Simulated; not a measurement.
# The cost of calculations on CH5B2F

CH5B2F has 9 atoms, and is taken here as neutral and with spin multiplicity 1. A run at the CCSD(T)/def2-TZVPP level (194 basis functions) finished in 66 s, on 2 threads of an Arm Neoverse V1. Every run below took under five minutes.

Neighbour distances include: C–F 1.36 Å, B–C 1.46 to 1.77 Å, B–B 1.73 Å, C–H 1.08 Å. Single points, computed with an electronic-structure code. Settings: def2-TZVPP (194 functions). Each run used 2 threads of an Arm Neoverse V1.
- PBE-D4: 2.2 s; energy −190.43202 hartree
- r²SCAN-D4: 4.3 s; energy −190.56338 hartree
- B3LYP-D4: 3.0 s; energy −190.68638 hartree
- PBE0-D4: 3.1 s; energy −190.44986 hartree, HOMO–LUMO gap 6.05 eV
- ωB97M-V: 8.5 s; energy −190.58280 hartree
- CCSD(T) (4 frozen orbitals): 66 s; energy −190.28022 hartree, correlation energy −0.70278 hartree

On like hardware and at like settings, r²SCAN-D4 took about 1.9 times as long as PBE-D4, ωB97M-V about 3.9 times and CCSD(T) about 30 times.

The CCSD(T) run was launched with `dft run in.yaml --threads 2 --pin off --events-out ev --progress --plain --max-ram 4352MiB`.

Times are wall-clock times, each measured once on a host shared with other jobs, which makes it rough. The times of the program are those of a development build of December 2026. Unless noted, its times include a search for a lower state from other starts. Results belong to these settings; their convergence is not shown here.
